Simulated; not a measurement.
# The cost of calculations on P9

P9 has 9 atoms, and is taken here with a charge of +1 and with spin multiplicity 1. A run at the CCSD(T)/def2-SVP level (162 basis functions) finished in 10 s, on 4 threads of an Intel Xeon 6975P-C (Granite Rapids), building on an earlier run. Every run below took under a minute.

Neighbour distances: P–P 2.05 to 2.28 Å. Single points, run with an electronic-structure code. Settings: no search from other starts; started from an earlier run. Hardware for each run: 4 threads of an Intel Xeon 6975P-C (Granite Rapids).

| Method | Basis | Energy (hartree) | Correlation energy (hartree) | HOMO–LUMO gap (eV) | Wall time | Notes |
| --- | --- | --- | --- | --- | --- | --- |
| PBE-D4 | def2-TZVP (333 functions) | −3070.76980 | – | 1.58 | 4.0 s | also forces |
| r²SCAN-D4 | def2-TZVP (333 functions) | −3071.88940 | – | 1.72 | 6.5 s |  |
| PBE0-D4 | def2-TZVP (333 functions) | −3070.98118 | – | 3.08 | 14 s |  |
| r²SCAN0-D4 | def2-TZVP (333 functions) | −3071.82604 | – | 3.16 | 13 s |  |
| ωB97X-V | def2-TZVP (333 functions) | −3071.57059 | – | 6.79 | 20 s |  |
| B2PLYP | def2-TZVP (333 functions) | −3070.99103 | – | – | 13 s | 45 frozen orbitals |
| MP2 | def2-TZVP (333 functions) | −3067.79799 | −1.28512 | – | 11 s | 45 frozen orbitals |
| CCSD(T) | def2-SVP (162 functions) | −3066.57713 | −1.15135 | – | 10 s | 45 frozen orbitals |

No ratio to PBE-D4/def2-TZVP is drawn for the higher levels, since the runs differ in settings.

The CCSD(T)/def2-SVP run was launched with `dft run in.yaml --threads 4 --pin off --events-out ev --progress --plain --max-ram 4787MiB`.

Times are wall-clock times, each measured once on a host shared with other jobs, which makes it rough. The times of the program are those of a development build of December 2026. The results hold for the settings shown, and need not be converged.
